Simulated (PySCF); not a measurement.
# C2F6O2P: results and run times by method

C2F6O2P (SMILES O=P([O-])(C(F)(F)F)C(F)(F)F) has 11 atoms, and is taken here with a charge of −1 and with spin multiplicity 1. An NMR calculation at the PBE0/pcSseg-1 level (194 basis functions) finished in 41 s in PySCF, on 1 thread of an Arm Neoverse V1. Every run below took under a minute.

Neighbour distances: P–O 1.47 Å, C–P 1.91 Å, C–F 1.34 to 1.35 Å. NMR calculations, computed with PySCF 2.14.0 (with in-house routines). Settings: density fitting. Each one ran with 1 thread of an Arm Neoverse V1.
- BLYP (pcseg-1, 158 functions; also fields on a grid): 46 s; mean C shielding 50.0 ppm, HOMO–LUMO gap 6.61 eV
- B97-2 (3-21G, 103 functions; also field gradients): 14 s; mean C shielding 85.6 ppm, HOMO–LUMO gap 9.05 eV
- PBE0 (pcSseg-1, 194 functions; also field gradients and fields on a grid): 41 s; mean C shielding 53.8 ppm, HOMO–LUMO gap 9.23 eV

No ratio to BLYP/pcseg-1 is drawn for B97-2/3-21G or PBE0/pcSseg-1, since the runs differ in settings.

Each time is the wall time of a single run on a host shared with other jobs, which makes it rough. Results belong to these settings; their convergence is not shown here.
